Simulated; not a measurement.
The cost of calculations on AlSi2H6O2Cl

AlSi2H6O2Cl has 12 atoms, and is taken here as neutral and with spin multiplicity 3, which need not be its ground state. A run at the PBE0/def2-SVPD level (193 basis functions) took 85 s, on 2 threads of an Arm Neoverse V1. Every run below took under five minutes.

Neighbour distances: Al–Cl 2.08 Å, Si–O 1.65 Å, Al–O 1.68 Å, Si–H 1.49 Å. Single point, computed with an electronic-structure code. Settings: def2-SVPD (193 functions); unrestricted. PBE0 took 85 s on 2 threads of an Arm Neoverse V1. Result: energy −1434.52203 hartree.

Another geometry was used too. Neighbour distances: Al–Cl 2.09 Å, Si–O 1.65 Å, Al–O 1.68 Å, Si–H 1.49 Å. Single point, run with an electronic-structure code. Settings: def2-SVP (130 functions); unrestricted; no search from other starts. r²SCAN-D4 took 9.3 s on 2 threads of an Arm Neoverse V1. Result: energy −1435.00936 hartree.

The PBE0/def2-SVPD run was launched with:
    dft run input.yaml --threads 2 --pin off --max-ram 6090MiB --events-out events.jsonl --progress --plain --runs-dir runs

Each time is the wall time of a single run on a shared host, where other jobs can slow it. The times of the program are those of a development build of December 2026. Unless noted, its times include a search for a lower state from other starts. The results hold for the settings shown, and need not be converged.
